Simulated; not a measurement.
How long does CCSD(T) take for C5H7FO2?

C5H7FO2 (SMILES CC1CC(O)=C(F)O1) has 15 atoms, and is taken here as neutral and with spin multiplicity 1. A run at the CCSD(T)/def2-SVP level (147 basis functions) took 64 s, on 2 threads of an Intel Xeon Platinum 8259CL (Cascade Lake). Every run below took under five minutes.

Neighbour distances include: C–F 1.33 Å, C–O 1.35 to 1.46 Å, C–C 1.34 to 1.55 Å, O–H 0.97 Å. Single points, computed with an electronic-structure code. Each run used 2 threads of an Intel Xeon Platinum 8259CL (Cascade Lake).

Method   Basis                       Energy (hartree)  Correlation energy (hartree)  Wall time  Notes
MP2      def2-TZVPP (346 functions)  −444.24899        −1.53434                      19 s       8 frozen orbitals
CCSD(T)  def2-SVP (147 functions)    −443.50453        −1.31346                      64 s       8 frozen orbitals

No ratio is drawn from the two times, since the runs differ in settings.

Another geometry was used too. Neighbour distances include: C–F 1.33 Å, C–O 1.36 to 1.43 Å, C–C 1.33 to 1.54 Å, O–H 0.96 Å. Single point, run with an electronic-structure code. Settings: def2-SVP (147 functions); no search from other starts. r²SCAN-D4 took 3.3 s on 2 threads of an Intel Xeon Platinum 8259CL (Cascade Lake). Result: energy −444.42584 hartree, HOMO–LUMO gap 5.38 eV.

The CCSD(T)/def2-SVP run was launched with:
    dft run input.yaml --threads 2 --pin off --max-ram 5220MiB --events-out events.jsonl --progress --plain --runs-dir runs

Each time is the wall time of a single run on a host shared with other jobs, which makes it rough. The program was a development build of December 2026, and later builds may differ in speed. Unless noted, its times include a search for a lower state from other starts. Results belong to these settings; their convergence is not shown here.
